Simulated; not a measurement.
# How long does CCSD(T) take for C5H7BOS?

C5H7BOS (SMILES Bc1ccsc1OC) has 15 atoms, and is taken here as neutral and with spin multiplicity 1. A run at the CCSD(T)/def2-SVP level (151 basis functions) needed 89 s, on 2 threads of an Arm Neoverse V1. Every run below took under five minutes.

Neighbour distances include: C–S 1.74 to 1.75 Å, C–O 1.33 to 1.42 Å, C–C 1.36 to 1.44 Å, B–C 1.52 Å. Single points, computed with an electronic-structure code. Each run used 2 threads of an Arm Neoverse V1.
- MP2 (def2-TZVPP, 357 functions; 12 frozen orbitals): 30 s; energy −691.87995 hartree, correlation energy −1.31164 hartree
- CCSD(T) (def2-SVP, 151 functions; 12 frozen orbitals): 89 s; energy −691.25890 hartree, correlation energy −1.16126 hartree

No ratio is drawn from the two times, since the runs differ in settings.

Another geometry was used too. Neighbour distances include: C–S 1.73 to 1.74 Å, C–O 1.33 to 1.41 Å, C–C 1.35 to 1.43 Å, B–C 1.53 Å. Single point, run with an electronic-structure code. Settings: def2-SVP (151 functions); no search from other starts. r²SCAN-D4 took 4.5 s on 2 threads of an Arm Neoverse V1. Result: energy −692.43049 hartree, HOMO–LUMO gap 3.56 eV.

The CCSD(T)/def2-SVP run was launched with `dft run input.yaml --threads 2 --pin off --max-ram 5220MiB --events-out events.jsonl --progress --plain --runs-dir runs`.

Times are wall-clock times, each measured once on a host shared with other jobs, which makes it rough. The times of the program are those of a development build of December 2026. Unless noted, its times include a search for a lower state from other starts. The results hold for the settings shown, and need not be converged.
